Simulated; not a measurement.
GaH4: results and run times by method

GaH4 has 5 atoms, and is taken here with a charge of −1 and with spin multiplicity 1. A run at the CCSDTQ/aug-cc-pVDZ level (72 basis functions) took 27 s, on one NVIDIA H100 GPU and 2 threads of an AMD EPYC 7R13 (Zen 3). Every run below took under a minute.

Neighbour distances: Ga–H 1.62 Å. Single points, computed with an electronic-structure code.

Method    Basis                        Energy (hartree)  Correlation energy (hartree)  HOMO–LUMO gap (eV)  Wall time  Hardware                                            Notes
PBE       aug-cc-pVTZ (151 functions)  −1926.99173       –                             3.68                14 s       1 × NVIDIA H100 + 2 threads, AMD EPYC 7R13 (Zen 3)
r²SCAN    aug-cc-pVTZ (151 functions)  −1927.28569       –                             –                   14 s       1 × NVIDIA H100 + 2 threads, AMD EPYC 7R13 (Zen 3)  also forces
HF        aug-cc-pVTZ (151 functions)  −1925.59631       –                             –                   1.5 s      1 thread, AMD EPYC 7R13 (Zen 3)                     unrestricted
B3LYP     aug-cc-pVTZ (151 functions)  −1927.36216       –                             –                   11 s       1 × NVIDIA H100 + 2 threads, AMD EPYC 7R13 (Zen 3)
PBE0      aug-cc-pVTZ (151 functions)  −1927.03816       –                             5.00                10 s       1 × NVIDIA H100 + 2 threads, AMD EPYC 7R13 (Zen 3)  also forces
ωB97M-V   aug-cc-pVTZ (151 functions)  −1927.17516       –                             7.30                14 s       1 × NVIDIA H100 + 2 threads, AMD EPYC 7R13 (Zen 3)  also forces
B2PLYP    aug-cc-pVTZ (151 functions)  −1926.87482       –                             –                   11 s       1 × NVIDIA H100 + 2 threads, AMD EPYC 7R13 (Zen 3)  14 frozen orbitals
RPA@PBE   aug-cc-pVTZ (151 functions)  −1925.86036       −0.29495                      –                   14 s       1 × NVIDIA H100 + 2 threads, AMD EPYC 7R13 (Zen 3)  14 frozen orbitals
CCSD(T)   aug-cc-pVTZ (151 functions)  −1925.75942       −0.16308                      –                   16 s       1 × NVIDIA H100 + 2 threads, AMD EPYC 7R13 (Zen 3)  14 frozen orbitals; also forces
BCCD(T)   aug-cc-pVTZ (151 functions)  −1925.75944       −0.16310                      –                   8.5 s      1 × NVIDIA H100 + 2 threads, AMD EPYC 7R13 (Zen 3)  14 frozen orbitals
CCSDT(Q)  aug-cc-pVTZ (151 functions)  −1925.76021       −0.16387                      –                   23 s       1 × NVIDIA H100 + 2 threads, AMD EPYC 7R13 (Zen 3)  14 frozen orbitals
CCSDTQ    aug-cc-pVDZ (72 functions)   −1925.66989       −0.14748                      –                   27 s       1 × NVIDIA H100 + 2 threads, AMD EPYC 7R13 (Zen 3)  14 frozen orbitals

No ratio to PBE/aug-cc-pVTZ is drawn for the higher levels, because of different settings or a GPU on a shared host. CCSDT(Q)/aug-cc-pVTZ lies 0.79 millihartree below CCSD(T)/aug-cc-pVTZ. A busy host probably lengthened the run of CCSDTQ/aug-cc-pVDZ.

The CCSDTQ/aug-cc-pVDZ run was launched with:
    dft run in.yaml --threads 2 --pin off --events-out ev --progress --plain --max-ram 24576MiB --backend cuda --devices 0, --max-vram 18GiB

Each time is the wall time of a single run on a shared host, where other jobs can slow it. Other jobs may have used the GPU too. The times of the program are those of a development build of December 2026. Unless noted, its times include a search for a lower state from other starts. Results belong to these settings; their convergence is not shown here.
